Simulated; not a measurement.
# Timings for B3N3H6F6: PBE, MP2 and more

B3N3H6F6 has 18 atoms, and is taken here as neutral and with spin multiplicity 1. A run at the MP2/def2-SVP level (198 basis functions) took 4.5 s, on 4 threads of an Arm Neoverse V1, building on an earlier run.

Neighbour distances: B–F 1.37 to 1.38 Å, B–N 1.59 Å, N–H 1.02 to 1.03 Å. Single points, computed with an electronic-structure code. Settings: no search from other starts; started from an earlier run. Each one ran with 4 threads of an Arm Neoverse V1.
- BLYP-D4 (def2-TZVP, 408 functions): 8.5 s; energy −842.30777 hartree, HOMO–LUMO gap 7.07 eV
- PBE-D4 (def2-TZVP, 408 functions): 8.0 s; energy −841.54596 hartree, HOMO–LUMO gap 7.17 eV
- r²SCAN-D4 (def2-TZVP, 408 functions; also forces): 16 s; energy −842.05420 hartree, HOMO–LUMO gap 8.23 eV, dipole 4.12 D
- PBE0-D4 (def2-TZVP, 408 functions): 15 s; energy −841.57804 hartree, HOMO–LUMO gap 9.83 eV
- ωB97X-V (def2-TZVP, 408 functions): 31 s; energy −842.15871 hartree, HOMO–LUMO gap 14.14 eV
- MP2 (def2-SVP, 198 functions; 12 frozen orbitals): 4.5 s; energy −839.35320 hartree, correlation energy −1.88671 hartree

No ratio to PBE-D4/def2-TZVP is drawn for the higher levels, because of different settings or a start from an earlier run.

The MP2/def2-SVP run was launched with `dft run in.yaml --threads 4 --pin off --events-out ev --progress --plain --max-ram 6963MiB`.

Times are wall-clock times, each measured once on a shared host, where other jobs can slow it. The program was a development build of December 2026, and later builds may differ in speed. The results hold for the settings shown, and need not be converged.
